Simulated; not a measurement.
# What PBE and HSE06 cost for Mn2B

The system is a periodic cell of composition Mn2B. A run at the HSE06 level (6 atoms, 6×6×6 k mesh) took 4.5 min, on 4 threads of an Arm Neoverse V1. Every run below took under five minutes.

Cell: 6 atoms, edges of 5.053, 4.120 and 4.136 Å, angles of 75.5°, 52.1° and 52.4°, 8.80 Å³ per atom. Single points with forces, stress, populations and fields on a grid, computed with an electronic-structure code. Settings: plane waves to 420 eV with PAW; a 6×6×6 k mesh; spin-polarised. Each one ran with 4 threads of an Arm Neoverse V1.
- PBE (started from an earlier run): 9.6 s; no gap, pressure 1.8 GPa, largest force 0.025 eV/Å
- HSE06 (also DOS): 4.5 min; no gap, pressure 22.0 GPa, largest force 0.403 eV/Å

No cost ratio is given, since the runs differ in settings.

Starting cell: 6 atoms, edges of 4.216, 4.216 and 4.187 Å, angles of 104.7°, 104.7° and 119.7°, 9.29 Å³ per atom. Relaxation at fixed volume, run with an electronic-structure code. Further output: populations. Settings: plane waves to 500 eV with PAW; an 8×8×8 k mesh; spin-polarised; started from an earlier run. r²SCAN-D3(BJ)-ATM took 3.8 min on 4 threads of an Arm Neoverse V2. Result: no gap, net moment 0.15 μB.

The HSE06 run was launched with `dft run input.yaml --threads 4 --pin off --max-ram 8192MiB --backend cpu --events-out ev --progress --plain --runs-dir out`.

Times are wall-clock times, each measured once on a host shared with other jobs, which makes it rough. The program was a development build of December 2026, and later builds may differ in speed. With spin, its times can include a search for a lower state. Results belong to these settings; their convergence is not shown here.
